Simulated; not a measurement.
CoH9O6 at 8 levels of theory: results, times and hardware

CoH9O6 has 16 atoms, and is taken here as neutral and with spin multiplicity 1. A run at the RPA@PBE/def2-TZVP level (285 basis functions) finished in 11 s, on 4 threads of an Arm Neoverse V2, building on an earlier run.

Neighbour distances: Co–O 1.82 to 2.02 Å, O–H 0.96 to 1.03 Å. Single points, run with an electronic-structure code. Settings: def2-TZVP (285 functions); no search from other starts; started from an earlier run. Each one ran with 4 threads of an Arm Neoverse V2.

Method        Energy (hartree)  Correlation energy (hartree)  HOMO–LUMO gap (eV)  Dipole (D)  Wall time  Notes
BLYP-D4       −1839.85464       –                             1.56                –           3.6 s
PBE-D4        −1839.13269       –                             1.42                1.37        4.2 s      also forces
r²SCAN-D4     −1839.60577       –                             2.22                –           6.5 s
CAM-B3LYP-D4  −1839.75994       –                             8.04                –           8.0 s
HSE06-D4      −1839.06567       –                             4.55                –           7.0 s
PBE0-D4       −1839.09267       –                             5.35                –           6.5 s
MP2           −1838.03955       −2.08429                      –                   –           11 s       11 frozen orbitals
RPA@PBE       −1838.94432       −3.21856                      –                   –           11 s       11 frozen orbitals

No ratio to PBE-D4 is drawn for the higher levels, since the runs differ in settings.

The RPA@PBE run was launched with:
    dft run in.yaml --threads 4 --pin off --events-out ev --progress --plain --max-ram 4787MiB

Each time is the wall time of a single run on a shared host, where other jobs can slow it. The times of the program are those of a development build of December 2026. The results hold for the settings shown, and need not be converged.
